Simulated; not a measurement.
# What r²SCAN and PBE0 cost for AlSiH4OF

AlSiH4OF (SMILES [F][AlH][O][SiH3]) has 8 atoms, and is taken here as neutral and with spin multiplicity 3, which need not be its ground state. A run at the PBE0/def2-TZVPD level (202 basis functions) finished in 44 s, on 2 threads of an Arm Neoverse V1.

Neighbour distances include: Al–F 1.67 Å, Si–O 1.67 Å, Al–O 1.70 Å, Si–H 1.50 to 1.51 Å. Single point, computed with an electronic-structure code. Settings: def2-TZVPD (202 functions); unrestricted. PBE0 took 44 s on 2 threads of an Arm Neoverse V1. Result: energy −708.99558 hartree.

Another geometry was used too. Neighbour distances include: Al–F 1.65 Å, Si–O 1.64 Å, Al–O 1.66 Å, Si–H 1.46 Å. Single point, run with an electronic-structure code. Settings: def2-SVP (84 functions); unrestricted; no search from other starts. r²SCAN-D4 took 3.9 s on 2 threads of an Arm Neoverse V1. Result: energy −708.86051 hartree.

The PBE0/def2-TZVPD run was launched with `dft run input.yaml --threads 2 --pin off --max-ram 4350MiB --events-out events.jsonl --progress --plain --runs-dir runs`.

Times are wall-clock times, each measured once on a host shared with other jobs, which makes it rough. The program was a development build of December 2026, and later builds may differ in speed. Unless noted, its times include a search for a lower state from other starts. The results hold for the settings shown, and need not be converged.
